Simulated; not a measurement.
# The cost of calculations on C3H10N2O2W

C3H10N2O2W has 18 atoms, and is taken here with a charge of +1 and with spin multiplicity 2. A run at the CCSD(T)/def2-TZVPP level (413 basis functions) took 6.3 min, on one NVIDIA H100 GPU and 4 threads of an AMD EPYC 7R13 (Zen 3). Every run below took under ten minutes.

Neighbour distances include: W–O 1.89 to 1.92 Å, W–N 1.75 Å, C–O 1.40 Å, C–N 1.42 Å. Single points, computed with an electronic-structure code. Settings: unrestricted; core potential. Each run used one NVIDIA H100 GPU and 4 threads of an AMD EPYC 7R13 (Zen 3).

| Method | Basis | Energy (hartree) | Correlation energy (hartree) | Wall time | Notes |
| --- | --- | --- | --- | --- | --- |
| PBE-D4 | def2-TZVPP (413 functions) | −447.00555 | – | 9.0 s |  |
| r²SCAN-D4 | def2-TZVPP (413 functions) | −447.22593 | – | 12 s |  |
| B3LYP-D4 | def2-TZVPP (413 functions) | −447.43195 | – | 12 s |  |
| PBE0-D4 | def2-TZVPP (413 functions) | −446.93906 | – | 8.0 s |  |
| ωB97M-V | def2-TZVPP (413 functions) | −447.11025 | – | 17 s |  |
| B2PLYP | def2-TZVPP (413 functions) | −446.96699 | – | 14 s | 7 frozen orbitals |
| MP2 | def2-QZVPP (780 functions) | −446.43400 | −1.99534 | 41 s | 7 frozen orbitals |
| CCSD(T) | def2-TZVPP (413 functions) | −446.38589 | −1.96603 | 6.3 min | 7 frozen orbitals |

No ratio to PBE-D4/def2-TZVPP is drawn for the higher levels, because of different settings or searches for a lower state. ⟨S²⟩ of the unrestricted determinant reaches 1.18, against 0.75 for a pure spin state.

The CCSD(T)/def2-TZVPP run was launched with `dft run in.yaml --threads 4 --pin off --events-out ev --progress --plain --max-ram 66560MiB --backend cuda --devices 0, --max-vram 37GiB`.

Times are wall-clock times, each measured once on a shared host, where other jobs can slow it. Other jobs may have used the GPU too. The times of the program are those of a development build of December 2026. Unless noted, its times include a search for a lower state from other starts. Results belong to these settings; their convergence is not shown here.
